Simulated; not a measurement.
# InSi2H2SF: results and run times by method

InSi2H2SF has 7 atoms, and is taken here as neutral and with spin multiplicity 1. A run at the CCSD(T)/def2-SVP level (104 basis functions) needed 5.4 s, on 2 threads of an Intel Xeon 6975P-C (Granite Rapids). Every run below took under ten seconds.

Neighbour distances include: In–S 2.78 Å, In–F 2.46 Å, Si–S 2.22 to 2.39 Å, Si–Si 2.39 Å. Single points, computed with an electronic-structure code. Settings: core potential. Each one ran with 2 threads of an Intel Xeon 6975P-C (Granite Rapids).
- MP2 (def2-TZVPP, 235 functions; 20 frozen orbitals): 5.1 s; energy −1266.31144 hartree, correlation energy −0.92753 hartree
- CCSD(T) (def2-SVP, 104 functions; 20 frozen orbitals): 5.4 s; energy −1265.54582 hartree, correlation energy −0.63255 hartree

No ratio is drawn from the two times, since the runs differ in settings.

The CCSD(T)/def2-SVP run was launched with `dft run input.yaml --threads 2 --pin off --max-ram 4350MiB --events-out events.jsonl --progress --plain --runs-dir runs`.

Each time is the wall time of a single run on a shared host, where other jobs can slow it. The program was a development build of December 2026, and later builds may differ in speed. Unless noted, its times include a search for a lower state from other starts. Results belong to these settings; their convergence is not shown here.
